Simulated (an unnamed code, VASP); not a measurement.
# CaMg5O6: results and run times by method

The system is an interface cell of composition CaMg5O6. A run at the HSE06 level (12 atoms, 4×4×1 k mesh) took 14 min in VASP, with 1 MPI rank on an Intel Xeon.

Cell: 12 atoms, edges of 3.371, 3.371 and 12.331 Å, angles of 90°. Single points with forces, stress and fields on a grid, computed with VASP 6.6.1. Settings: plane waves to 520 eV with PAW (Ca_sv, Mg, O); no spin polarisation.
- PBEsol (6×6×1 mesh): 69 s with 1 MPI rank on an Intel Xeon Platinum 8488C (Sapphire Rapids); gap 2.94 eV, largest force 0.053 eV/Å
- HSE06 (4×4×1 mesh; PRECFOCK = Fast): 14 min with 1 MPI rank on an Intel Xeon; gap 4.51 eV, largest force 0.174 eV/Å

No cost ratio is given, since the runs differ in hardware and settings. The time of HSE06 includes a first step with PBE, which took 40 s.

The cell is the same as above. Single point with forces, populations and analysis of states, computed with the unnamed code. Settings: plane waves to 420 eV with PAW; a 4×4×1 k mesh; no spin polarisation. HSE06 result: gap 4.56 eV, largest force 0.127 eV/Å.

Each step of the HSE06 (VASP) run was launched with `mpirun -np 1 vasp_std > vasp.out`.

Each time is the wall time of a single run on a shared host, where other jobs can slow it. The unnamed code was a development build of December 2026. Gaps lie between the cell's highest filled and lowest empty level on the k mesh. The results hold for the settings shown, and need not be converged.
